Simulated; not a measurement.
# How long does r²SCAN take for LiGaBr4?

The system is a periodic cell of composition LiGaBr4. A run at the r²SCAN level (6 atoms, 8×8×8 k mesh) finished in 57 s, on 1 thread of an Arm Neoverse V1. Every run below took under a minute.

Starting cell: 6 atoms, edges of 7.614, 7.601 and 5.204 Å, angles of 70.1°, 69.9° and 40°, 30.05 Å³ per atom. Relaxation of cell and atoms, computed with an electronic-structure code. Settings: plane waves to 420 eV with PAW; a 3×3×3 k mesh; no spin polarisation. PBE took 46 s on 1 thread of an Arm Neoverse V1. Result: relaxed volume 27.84 Å³/atom, gap 1.45 eV.

Another cell: 6 atoms, space group I-4m2, edges of 6.783 Å, angles of 132.2°, 132.2° and 69.9°, 27.99 Å³ per atom. Single point with forces and stress, computed with an electronic-structure code. Settings: plane waves to 500 eV with PAW; an 8×8×8 k mesh; no spin polarisation. r²SCAN took 57 s on 1 thread of an Arm Neoverse V1. Result: gap 1.46 eV, pressure −1.3 GPa, largest force 0.231 eV/Å.

The r²SCAN run was launched with `dft run input.yaml --threads 1 --pin off --max-ram 2560MiB --backend cpu --events-out ev --progress --plain --runs-dir out`.

Each time is the wall time of a single run on a host shared with other jobs, which makes it rough. The times of the program are those of a development build of December 2026. Gaps are read on the k mesh, which can miss the band edges. Results belong to these settings; their convergence is not shown here.
